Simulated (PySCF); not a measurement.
# What KT2 and PBE0 cost for C5H7F3O

C5H7F3O (SMILES CC1C(F)C1OC(F)F) has 16 atoms, and is taken here as neutral and with spin multiplicity 1. An NMR calculation at the PBE0/pcSseg-1 level (188 basis functions) finished in 56 s in PySCF, on 1 thread of an Arm Neoverse N1.

Neighbour distances: C–F 1.34 to 1.36 Å, C–O 1.35 to 1.40 Å, C–C 1.50 to 1.52 Å, C–H 1.08 to 1.11 Å. NMR calculations, computed with PySCF 2.14.0 (with in-house routines). Settings: density fitting. Each run used 1 thread of an Arm Neoverse N1.
- KT2 (pcSseg-1, 188 functions): 58 s; mean C shielding 129.0 ppm, mean H shielding 28.77 ppm, HOMO–LUMO gap 6.64 eV
- B97-2 (def2-SVPD, 248 functions): 63 s; mean C shielding 141.6 ppm, mean H shielding 29.22 ppm, HOMO–LUMO gap 8.27 eV
- PBE0 (pcSseg-1, 188 functions; also field gradients and fields on a grid): 56 s; mean C shielding 131.2 ppm, mean H shielding 28.94 ppm, HOMO–LUMO gap 9.01 eV

No ratio to KT2/pcSseg-1 is drawn for B97-2/def2-SVPD or PBE0/pcSseg-1, since the runs differ in settings.

Each time is the wall time of a single run on a host shared with other jobs, which makes it rough. The results hold for the settings shown, and need not be converged.
